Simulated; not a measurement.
# Timings for Lu3ScAs4: PBE and r²SCAN

The system is a crystal of composition Lu3ScAs4. A run at the r²SCAN level (8 atoms, 4×4×4 k mesh) finished in 15 s, on 2 threads of an Arm Neoverse V1. Every run below took under a minute.

Cell: 8 atoms, space group Pm-3m, edges of 5.627 Å, angles of 90°, 22.28 Å³ per atom. Single points with forces and stress, run with an electronic-structure code. Settings: a 4×4×4 k mesh; no spin polarisation. Hardware for each run: 2 threads of an Arm Neoverse V1.

| Method | Basis | Gap (eV) | Pressure (GPa) | Wall time | Notes |
| --- | --- | --- | --- | --- | --- |
| PBE | PAW, 420 eV | none | 0.6 | 9.6 s | also bands on a path |
| r²SCAN | PAW, 500 eV | 0.04 | 0.0 | 15 s |  |

No ratio is drawn from the two times, since the runs differ in settings.

Starting cell: 8 atoms, space group Pm-3m, edges of 5.560 Å, angles of 90°, 21.48 Å³ per atom. Relaxation of cell and atoms, run with an electronic-structure code. Settings: plane waves to 500 eV with PAW; a 4×4×4 k mesh; no spin polarisation. r²SCAN+rVV10 took 49 s on 4 threads of an Arm Neoverse V1. Result: relaxed volume 21.97 Å³/atom, no gap.

The r²SCAN run was launched with `dft run input.yaml --threads 2 --pin off --max-ram 3686MiB --backend cpu --events-out ev --progress --plain --runs-dir out`.

Times are wall-clock times, each measured once on a shared host, where other jobs can slow it. The program was a development build of December 2026, and later builds may differ in speed. Gaps are read on the k mesh, which can miss the band edges. The results hold for the settings shown, and need not be converged.
